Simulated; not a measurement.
# C4H9NOS at 2 levels of theory: results, times and hardware

C4H9NOS (SMILES NC(=O)CCCS) has 16 atoms, and is taken here as neutral and with spin multiplicity 3, which need not be its ground state. A run at the PBE0/def2-SVPD level (222 basis functions) took 15 s, on 4 threads of an Arm Neoverse V1. Every run below took under a minute.

Neighbour distances include: C–S 1.84 Å, C–O 1.22 Å, C–N 1.36 Å, C–C 1.53 Å. Single point, computed with an electronic-structure code. Settings: def2-SVPD (222 functions); unrestricted. PBE0 took 15 s on 4 threads of an Arm Neoverse V1. Result: energy −685.06996 hartree.

Another geometry was used too. Neighbour distances include: C–S 1.83 Å, C–O 1.21 Å, C–N 1.35 Å, C–C 1.52 to 1.53 Å. Single point, computed with an electronic-structure code. Settings: def2-SVP (147 functions); unrestricted; no search from other starts. r²SCAN-D4 took 6.0 s on 4 threads of an Arm Neoverse V1. Result: energy −685.31354 hartree.

The PBE0/def2-SVPD run was launched with `dft run input.yaml --threads 4 --pin off --max-ram 7830MiB --events-out events.jsonl --progress --plain --runs-dir runs`.

Times are wall-clock times, each measured once on a shared host, where other jobs can slow it. The times of the program are those of a development build of December 2026. Unless noted, its times include a search for a lower state from other starts. Results belong to these settings; their convergence is not shown here.
